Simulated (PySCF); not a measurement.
C4H5FO at 4 levels of theory: results, times and hardware

C4H5FO (SMILES COC1=CC1F) has 11 atoms, and is taken here as neutral and with spin multiplicity 1. An NMR calculation at the B3LYP/pcSseg-2 level (286 basis functions) finished in 30 s in PySCF, on 1 thread of an Arm Neoverse V1. Every run below took under five minutes.

Neighbour distances: C–F 1.38 Å, C–O 1.31 to 1.42 Å, C–C 1.31 to 1.48 Å, C–H 1.09 to 1.10 Å. NMR calculations, run with PySCF 2.14.0 (with in-house routines). Settings: pcSseg-2 (286 functions); density fitting.

Method  Mean C shielding (ppm)  Mean H shielding (ppm)  HOMO–LUMO gap (eV)  Wall time  Hardware
BP86    86.0                    26.77                   5.54                44 s       1 thread, Arm Neoverse V1
PBE     86.1                    26.70                   5.52                44 s       1 thread, Arm Neoverse V1
B3LYP   86.2                    26.93                   7.26                30 s       1 thread, Arm Neoverse V1
PBE0    91.6                    26.83                   7.75                64 s       1 thread, Arm Neoverse N1

With matching settings and hardware, B3LYP took about 0.68 times as long as PBE. A ratio under one can come from fewer iterations or a quieter host. No ratio to PBE is drawn for PBE0, since the runs differ in hardware.

Each time is the wall time of a single run on a host shared with other jobs, which makes it rough. Results belong to these settings; their convergence is not shown here.
